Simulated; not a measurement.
How long does r²SCAN take for Zr7B?

The system is a crystal of composition Zr7B. A run at the r²SCAN level (8 atoms, 6×6×6 k mesh) needed 52 s, on 1 thread of an Intel Xeon at 2.7 GHz. Every run below took under a minute.

Cell: 8 atoms, space group R-3, edges of 5.674 Å, angles of 99.5°, 21.78 Å³ per atom. Single points with forces and stress, run with an electronic-structure code. Settings: a 6×6×6 k mesh; no spin polarisation. Each run used 1 thread of an Intel Xeon at 2.7 GHz.

Method  Basis        Gap (eV)  Pressure (GPa)  Largest force (eV/Å)  Wall time
PBE     PAW, 420 eV  none      0.1             0.017                 25 s
r²SCAN  PAW, 500 eV  none      0.6             0.021                 52 s

No ratio is drawn from the two times, since the runs differ in settings.

The r²SCAN run was launched with:
    dft run input.yaml --threads 1 --pin off --max-ram 2560MiB --backend cpu --events-out ev --progress --plain --runs-dir out

Each time is the wall time of a single run on a shared host, where other jobs can slow it. The times of the program are those of a development build of December 2026. Results belong to these settings; their convergence is not shown here.
